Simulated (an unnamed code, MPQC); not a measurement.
Timings for CH2BN: BP86 and r²SCAN

CH2BN (SMILES B1C=N1) has 5 atoms, and is taken here as neutral and with spin multiplicity 3, which need not be its ground state. A run at the r²SCAN-D4/def2-SVP level (52 basis functions) finished in 1.1 s in the unnamed code, on 2 threads of an Arm Neoverse V1. Every run below took under five minutes.

Neighbour distances include: C–N 1.30 Å, B–N 1.44 Å, B–C 1.46 Å, C–H 1.07 Å. Single point, computed with MPQC 2.3.1. Settings: pcseg-1 (52 functions); unrestricted; started from an earlier run. BP86 took 1.7 min on 1 thread of an Intel Xeon at 2.5 GHz (Skylake/Cascade Lake). Result: energy −118.70187 hartree.

Neighbour distances include: C–N 1.30 Å, B–N 1.44 Å, B–C 1.46 Å, C–H 1.07 Å. Single point, computed with the unnamed code. Settings: def2-SVP (52 functions); unrestricted; no search from other starts. r²SCAN-D4 took 1.1 s on 2 threads of an Arm Neoverse V1. Result: energy −118.56731 hartree.

The r²SCAN-D4/def2-SVP run was launched with:
    dft run input.yaml --threads 2 --pin off --max-ram 4350MiB --events-out events.jsonl --progress --plain --runs-dir runs

Times are wall-clock times, each measured once on a shared host, where other jobs can slow it. The times of the unnamed code are those of a development build of December 2026. Results belong to these settings; their convergence is not shown here.
